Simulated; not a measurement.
# How long does B3LYP take for LiClF?

LiClF has 3 atoms, and is taken here as neutral and with spin multiplicity 2. A run at the B3LYP-D4/def2-TZVPD level (103 basis functions) finished in 9.5 s, on 1 thread of an Arm Neoverse V1.

No bond of normal length joins Li, F and Cl, which come within 3.00 Å. Single point with forces, run with an electronic-structure code. Settings: def2-TZVPD (103 functions); unrestricted. B3LYP-D4 took 9.5 s on 1 thread of an Arm Neoverse V1. Result: energy −567.53098 hartree, dipole 20.43 D.

Another geometry was used too. No bond of normal length joins Li, F and Cl, which come within 2.76 Å. Single point with forces, computed with an electronic-structure code. Settings: def2-SVPD (62 functions); unrestricted. PBE-D4 took 12 s on 1 thread of an Arm Neoverse V1. Result: energy −566.97749 hartree, dipole 15.61 D.

The B3LYP-D4/def2-TZVPD run was launched with `dft run input.yaml --threads 1 --pin off --max-ram 2560MiB --backend cpu --events-out ev --progress --plain --runs-dir out`.

Each time is the wall time of a single run on a shared host, where other jobs can slow it. The times of the program are those of a development build of December 2026. Unless noted, its times include a search for a lower state from other starts. Results belong to these settings; their convergence is not shown here.
